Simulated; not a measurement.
How long does CCSD(T) take for C2H9NOSi?

C2H9NOSi (SMILES C[Si](C)(N)O) has 14 atoms, and is taken here as neutral and with spin multiplicity 1. A run at the CCSD(T)/def2-TZVPP level (292 basis functions) took 3.8 s, on one NVIDIA H100 GPU and 2 threads of an AMD EPYC 7R13 (Zen 3). Every run below took under ten seconds.

Neighbour distances include: Si–O 1.65 Å, Si–N 1.72 Å, Si–C 1.86 to 1.87 Å, O–H 0.96 Å. Single points, run with an electronic-structure code. Each run used one NVIDIA H100 GPU and 2 threads of an AMD EPYC 7R13 (Zen 3).

Method     Basis                       Energy (hartree)  Correlation energy (hartree)  HOMO–LUMO gap (eV)  Dipole (D)  Wall time  Notes
PBE-D4     def2-TZVPP (292 functions)  −500.90540        –                             5.78                1.71        2.0 s      also forces
r²SCAN-D4  def2-TZVPP (292 functions)  −501.17471        –                             6.84                1.74        2.4 s      also forces
PBE0-D4    def2-TZVPP (292 functions)  −500.95609        –                             8.03                –           2.0 s
ωB97M-V    def2-TZVPP (292 functions)  −501.19998        –                             11.77               1.76        3.7 s      also forces
ωB97X-V    def2-TZVPP (292 functions)  −501.20450        –                             12.32               –           2.7 s
B2PLYP     def2-TZVPP (292 functions)  −501.02526        –                             –                   –           2.7 s      9 frozen orbitals
MP2        def2-QZVPP (568 functions)  −500.46693        −1.00566                      –                   –           3.5 s      9 frozen orbitals
CCSD(T)    def2-TZVPP (292 functions)  −500.46046        −1.01905                      –                   –           3.8 s      9 frozen orbitals

No ratio to PBE-D4/def2-TZVPP is drawn for the higher levels, because of different settings or a GPU on a shared host.

Another geometry was used too. Neighbour distances include: Si–O 1.66 Å, Si–N 1.71 Å, Si–C 1.86 Å, O–H 0.96 Å. Single points, run with an electronic-structure code. Settings: def2-TZVPP (292 functions). Each one ran with 4 threads of an AMD EPYC 9R45 (Zen 5).

Method   Energy (hartree)  Correlation energy (hartree)  HOMO–LUMO gap (eV)  Wall time  Notes
LDA      −498.38476        –                             5.92                0.70 s
RPA@PBE  −500.92366        −1.53712                      –                   2.8 s      9 frozen orbitals

No cost ratio is given, because of a very short run.

The CCSD(T)/def2-TZVPP run was launched with:
    dft run in.yaml --threads 2 --pin off --events-out ev --progress --plain --max-ram 22528MiB --backend cuda --devices 0, --max-vram 18GiB

Each time is the wall time of a single run on a host shared with other jobs, which makes it rough. Other jobs may have used the GPU too. The program was a development build of December 2026, and later builds may differ in speed. Unless noted, its times include a search for a lower state from other starts. The results hold for the settings shown, and need not be converged.
